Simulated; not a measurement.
# How long does CCSD(T) take for C3H9BN2Si?

C3H9BN2Si (SMILES CB(C)N[SiH2]C#N) has 16 atoms, and is taken here as neutral and with spin multiplicity 1. A run at the CCSD(T)/def2-SVP level (147 basis functions) finished in 30 s, on 4 threads of an Arm Neoverse V1. Every run below took under a minute.

Neighbour distances include: Si–N 1.74 Å, Si–C 1.87 Å, C–N 1.16 Å, B–N 1.43 Å. Single points, computed with an electronic-structure code. Each one ran with 4 threads of an Arm Neoverse V1.
- MP2 (def2-TZVPP, 354 functions; 11 frozen orbitals): 9.3 s; energy −542.68346 hartree, correlation energy −1.11816 hartree
- CCSD(T) (def2-SVP, 147 functions; 11 frozen orbitals): 30 s; energy −542.18607 hartree, correlation energy −1.01200 hartree

No ratio is drawn from the two times, since the runs differ in settings.

Another geometry was used too. Neighbour distances include: Si–N 1.73 Å, Si–C 1.87 Å, C–N 1.15 Å, B–N 1.41 Å. Single point, computed with an electronic-structure code. Settings: def2-SVP (147 functions); no search from other starts. r²SCAN-D4 took 1.9 s on 4 threads of an Arm Neoverse V1. Result: energy −543.19516 hartree.

The CCSD(T)/def2-SVP run was launched with `dft run input.yaml --threads 4 --pin off --max-ram 7830MiB --events-out events.jsonl --progress --plain --runs-dir runs`.

Each time is the wall time of a single run on a shared host, where other jobs can slow it. The times of the program are those of a development build of December 2026. Unless noted, its times include a search for a lower state from other starts. The results hold for the settings shown, and need not be converged.
